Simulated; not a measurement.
What LDA and CCSD(T) cost for CH2ClF2Si

CH2ClF2Si (SMILES [CH2][Si](F)(F)Cl) has 7 atoms, and is taken here as neutral and with spin multiplicity 2. A run at the CCSD(T)/def2-TZVPP level (205 basis functions) finished in 4.7 min, on 4 threads of an Arm Neoverse V1. Every run below took under five minutes.

Neighbour distances: Si–Cl 2.03 Å, Si–F 1.58 Å, Si–C 1.81 Å, C–H 1.08 Å. Single points, computed with an electronic-structure code. Settings: unrestricted. Each run used 4 threads of an Arm Neoverse V1.

Method      Basis                       Energy (hartree)  Correlation energy (hartree)  Dipole (D)  Wall time  Notes
LDA         def2-TZVPP (205 functions)  −984.67798        –                             –           1.4 s
revPBE-D4   def2-TZVPP (205 functions)  −988.74535        –                             –           2.4 s
B97M-V      def2-TZVPP (205 functions)  −988.70173        –                             –           11 s
r²SCAN-D4   def2-TZVPP (205 functions)  −988.81125        –                             2.15        6.5 s      also forces
HSE06-D4    def2-TZVPP (205 functions)  −988.43223        –                             –           4.2 s
PBE0-D4     def2-TZVPP (205 functions)  −988.45700        –                             –           3.7 s
r²SCANh-D4  def2-TZVPP (205 functions)  −988.79671        –                             –           7.5 s
PBE-QIDH    def2-TZVPP (205 functions)  −988.25975        –                             –           5.0 s      13 frozen orbitals
MP2         def2-QZVPP (371 functions)  −987.70355        −1.02288                      –           18 s       13 frozen orbitals
RPA@PBE     def2-TZVPP (205 functions)  −988.06045        −1.47679                      –           7.5 s      13 frozen orbitals
CCSD(T)     def2-TZVPP (205 functions)  −987.64805        −1.00117                      –           4.7 min    13 frozen orbitals

No ratio to LDA/def2-TZVPP is drawn for the higher levels, because of different settings or searches for a lower state.

The CCSD(T)/def2-TZVPP run was launched with:
    dft run in.yaml --threads 4 --pin off --events-out ev --progress --plain --max-ram 10444MiB

Times are wall-clock times, each measured once on a shared host, where other jobs can slow it. The program was a development build of December 2026, and later builds may differ in speed. Unless noted, its times include a search for a lower state from other starts. Results belong to these settings; their convergence is not shown here.
